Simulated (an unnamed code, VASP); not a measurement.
Mg32O31: results and run times by method

The system is a supercell of composition Mg32O31 with a charge of +2 per cell. A run at the HSE06 level (63 atoms, 1×1×1 k mesh) took 22 s in the unnamed code, on one NVIDIA H100 GPU and 2 threads of an AMD EPYC 7R13 (Zen 3).

Cell: 63 atoms, edges of 8.429 Å, angles of 90°, 9.51 Å³ per atom. Single points with forces, populations and analysis of states, computed with the unnamed code. Settings: no spin polarisation. Each run used one NVIDIA H100 GPU and 2 threads of an AMD EPYC 7R13 (Zen 3).

Method  Basis        k mesh         Gap (eV)  Largest force (eV/Å)  Wall time  Notes
PBE     PAW, 420 eV  1×1×1 shifted  2.72      0.055                 4.5 s      symmetry off
PBEsol  PAW, 420 eV  1×1×1          2.30      0.058                 4.5 s
r²SCAN  PAW, 500 eV  1×1×1 shifted  3.17      0.123                 5.7 s      symmetry off
HSE06   PAW, 420 eV  1×1×1          3.77      0.254                 22 s

No ratio to PBE is drawn for r²SCAN or HSE06, since the runs differ in settings. From PBEsol to HSE06 the gap goes from 2.30 to 3.77 eV.

The cell is the same as above. Single points with forces and stress, computed with VASP 6.6.1. Settings: plane waves to 520 eV with PAW (Mg, O); no spin polarisation.

Method  k mesh         Largest force (eV/Å)  Hardware                                         Notes
PBEsol  1×1×1 shifted  0.013                 1 MPI rank, AMD EPYC 9R45 (Zen 5)                symmetry off
r²SCAN  1×1×1 shifted  0.153                 1 MPI rank, Intel Xeon 6975P-C (Granite Rapids)  symmetry off
HSE06   1×1×1          0.258                 1 MPI rank, AMD EPYC 7R13 (Zen 3)                PRECFOCK = Fast

The HSE06 (unnamed code) run was launched with:
    dft run in.yaml --threads 2 --pin off --max-ram 20900MiB --runs-dir r --events-out ev --progress --plain --backend cuda --devices 0, --max-vram 18GiB

Times are wall-clock times, each measured once on a shared host, where other jobs can slow it. Other jobs may have used the GPU too. The unnamed code was a development build of December 2026, and later builds may differ in speed. Gaps lie between the cell's highest filled and lowest empty level on the k mesh. The 1×1×1 mesh is coarse, and a denser one would cost more. Results belong to these settings; their convergence is not shown here.
